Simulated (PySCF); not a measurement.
# The cost of calculations on TaH2SF4

TaH2SF4 has 8 atoms, and is taken here with a charge of +1 and with spin multiplicity 1. A run at the ωB97X level (116 basis functions) finished in 10 s in PySCF, on 2 threads of an Arm Neoverse V1, building on an earlier run. Every run below took under a minute.

Neighbour distances: Ta–S 2.76 Å, Ta–F 1.83 to 1.84 Å, S–H 1.36 Å. Single points with forces, computed with PySCF 2.14.0. Settings: Ta def2-SVP with ECP60, F def2-SVP, S def2-SVP, H def2-SVP (116 functions); density fitting; started from an earlier run. Hardware for each run: 2 threads of an Arm Neoverse V1.
- revPBE: 8.5 s; energy −855.21682 hartree, HOMO–LUMO gap 3.99 eV
- M06-L: 11 s; energy −855.34736 hartree, HOMO–LUMO gap 4.24 eV
- TPSS: 12 s; energy −855.42534 hartree, HOMO–LUMO gap 4.16 eV
- ωB97X: 10 s; energy −855.27180 hartree, HOMO–LUMO gap 10.73 eV

No ratio to revPBE is drawn for M06-L, TPSS or ωB97X, because of a start from an earlier run.

The ωB97X run was launched with `OMP_NUM_THREADS=2 python run.py`.

Each time is the wall time of a single run on a shared host, where other jobs can slow it. Results belong to these settings; their convergence is not shown here.
